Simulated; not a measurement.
C2F3Si: results and run times by method

C2F3Si (SMILES F[C]=C(F)[Si]F) has 6 atoms, and is taken here as neutral and with spin multiplicity 2. A run at the r²SCAN-D4/def2-SVP level (88 basis functions) finished in 3.3 s, on 2 threads of an Arm Neoverse V1. Every run below took under ten seconds.

Neighbour distances: Si–F 1.62 Å, Si–C 1.94 Å, C–F 1.32 to 1.36 Å, C–C 1.31 Å. Single points, run with an electronic-structure code. Settings: unrestricted. Each run used 2 threads of an Arm Neoverse V1.

Method     Basis                    Energy (hartree)  Wall time  Notes
r²SCAN-D4  def2-SVP (88 functions)  −664.54346        3.3 s      no search from other starts
HF         STO-3G (34 functions)    −654.40890        0.32 s

No cost ratio is given, since the runs differ in settings. ⟨S²⟩ of the unrestricted determinant reaches 1.06, against 0.75 for a pure spin state.

The r²SCAN-D4/def2-SVP run was launched with:
    dft run input.yaml --threads 2 --pin off --max-ram 4350MiB --events-out events.jsonl --progress --plain --runs-dir runs

Each time is the wall time of a single run on a host shared with other jobs, which makes it rough. The program was a development build of December 2026, and later builds may differ in speed. Unless noted, its times include a search for a lower state from other starts. The results hold for the settings shown, and need not be converged.
